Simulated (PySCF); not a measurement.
# How long does CAM-B3LYP take for TbNH3Cl3?

TbNH3Cl3 has 8 atoms, and is taken here as neutral and with spin multiplicity 1. A run at the CAM-B3LYP level (116 basis functions) took 10 s in PySCF, on 2 threads of an Arm Neoverse V1, building on an earlier run. Every run below took under a minute.

Neighbour distances: Tb–Cl 2.50 Å, Tb–N 2.47 Å, N–H 1.02 Å. Single points with forces, run with PySCF 2.14.0. Settings: Tb lcecp-1-SVP with ECP54, Cl def2-SVP, N def2-SVP, H def2-SVP (116 functions); density fitting; 8 f electrons in the core, outside the multiplicity; started from an earlier run. Each one ran with 2 threads of an Arm Neoverse V1.
- M06-L: 11 s; energy −1473.51286 hartree, HOMO–LUMO gap 6.09 eV, dipole 5.25 D
- CAM-B3LYP: 10 s; energy −1473.47516 hartree, HOMO–LUMO gap 9.28 eV, dipole 5.37 D

No cost ratio is given, because of a start from an earlier run.

The CAM-B3LYP run was launched with `OMP_NUM_THREADS=2 python run.py`.

Times are wall-clock times, each measured once on a host shared with other jobs, which makes it rough. Results belong to these settings; their convergence is not shown here.
